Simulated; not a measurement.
# What PBE and RPA@PBE cost for C10H12CoF6O6

C10H12CoF6O6 has 35 atoms, and is taken here as neutral and with spin multiplicity 4, which need not be its ground state. A run at the RPA@PBE/def2-SVP level (399 basis functions) took 8.5 s, on one NVIDIA H100 GPU and 2 threads of an AMD EPYC 7R13 (Zen 3), building on an earlier run. Every run below took under a minute.

Neighbour distances include: Co–O 2.01 to 2.19 Å, C–F 1.34 to 1.36 Å, C–O 1.28 Å, C–C 1.40 to 1.54 Å. Single points, run with an electronic-structure code. Settings: unrestricted; no search from other starts. Each one ran with one NVIDIA H100 GPU and 2 threads of an AMD EPYC 7R13 (Zen 3).

| Method | Basis | Energy (hartree) | Correlation energy (hartree) | Dipole (D) | Wall time | Notes |
| --- | --- | --- | --- | --- | --- | --- |
| PBE-D4 | def2-SVP (399 functions) | −2818.66909 | – | – | 6.5 s | started from an earlier run |
| r²SCAN-D4 | def2-TZVP (799 functions) | −2821.58210 | – | 4.84 | 14 s | density fitting; started from an earlier run; also forces |
| HF | STO-3G (140 functions) | −2778.78049 | – | – | 3.4 s |  |
| HSE06-D4 | def2-TZVP (799 functions) | −2820.46569 | – | – | 12 s | density fitting; started from an earlier run |
| PBE0-D4 | def2-SVP (399 functions) | −2818.69055 | – | – | 9.0 s | started from an earlier run |
| MP2 | def2-SVP (399 functions) | −2815.60318 | −3.85028 | – | 7.5 s | 27 frozen orbitals; started from an earlier run |
| RPA@PBE | def2-SVP (399 functions) | −2817.28341 | −5.88013 | – | 8.5 s | 27 frozen orbitals; started from an earlier run |

No ratio to PBE-D4/def2-SVP is drawn for the higher levels, because of different settings or a start from an earlier run. ⟨S²⟩ of the unrestricted determinant reaches 4.96, against 3.75 for a pure spin state.

The RPA@PBE/def2-SVP run was launched with `dft run in.yaml --threads 2 --pin off --events-out ev --progress --plain --max-ram 22528MiB --backend cuda --devices 0, --max-vram 18GiB`.

Times are wall-clock times, each measured once on a host shared with other jobs, which makes it rough. Other jobs may have used the GPU too. The times of the program are those of a development build of December 2026. Results belong to these settings; their convergence is not shown here.
